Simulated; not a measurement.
How long does r²SCAN take for CH5AlSiZn?

CH5AlSiZn has 9 atoms, and is taken here as neutral and with spin multiplicity 1. A run at the r²SCAN-D4/def2-SVP level (106 basis functions) took 2.5 s, on 2 threads of an Intel Xeon Platinum 8259CL (Cascade Lake).

Neighbour distances include: Zn–Al 2.50 Å, Al–Si 2.42 Å, Si–C 1.78 Å, Si–H 1.48 Å. Single points, computed with an electronic-structure code. Each one ran with 2 threads of an Intel Xeon Platinum 8259CL (Cascade Lake).

Method     Basis                     Energy (hartree)  HOMO–LUMO gap (eV)  Wall time  Notes
r²SCAN-D4  def2-SVP (106 functions)  −2351.78938       2.20                2.5 s      no search from other starts
HF         STO-3G (46 functions)     −2322.06312       –                   1.4 s

No ratio is drawn from the two times, since the runs differ in settings.

The r²SCAN-D4/def2-SVP run was launched with:
    dft run input.yaml --threads 2 --pin off --max-ram 4350MiB --events-out events.jsonl --progress --plain --runs-dir runs

Each time is the wall time of a single run on a shared host, where other jobs can slow it. The times of the program are those of a development build of December 2026. Unless noted, its times include a search for a lower state from other starts. Results belong to these settings; their convergence is not shown here.
